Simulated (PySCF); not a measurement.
How long does B3LYP take for C12H27P?

C12H27P (SMILES CCCCP(CC(C)C)C(C)(C)C) has 40 atoms, and is taken here as neutral and with spin multiplicity 1. An NMR calculation at the B3LYP/pcSseg-1 level (363 basis functions) finished in 1.9 min in PySCF, on 1 thread of an Intel Xeon 6975P-C (Granite Rapids). Every run below took under five minutes.

Neighbour distances: C–P 1.86 to 1.90 Å, C–C 1.52 to 1.53 Å, C–H 1.10 to 1.11 Å. NMR calculations, run with PySCF 2.14.0 (with in-house routines). Settings: pcSseg-1 (363 functions); density fitting. Each run used 1 thread of an Intel Xeon 6975P-C (Granite Rapids).

Method  Mean C shielding (ppm)  Mean H shielding (ppm)  HOMO–LUMO gap (eV)  Wall time
B3LYP   149.6                   30.34                   6.84                1.9 min
PBE0    156.0                   30.23                   7.30                2.0 min

No cost ratio is given, since the runs differ in settings.

Times are wall-clock times, each measured once on a host shared with other jobs, which makes it rough. The results hold for the settings shown, and need not be converged.
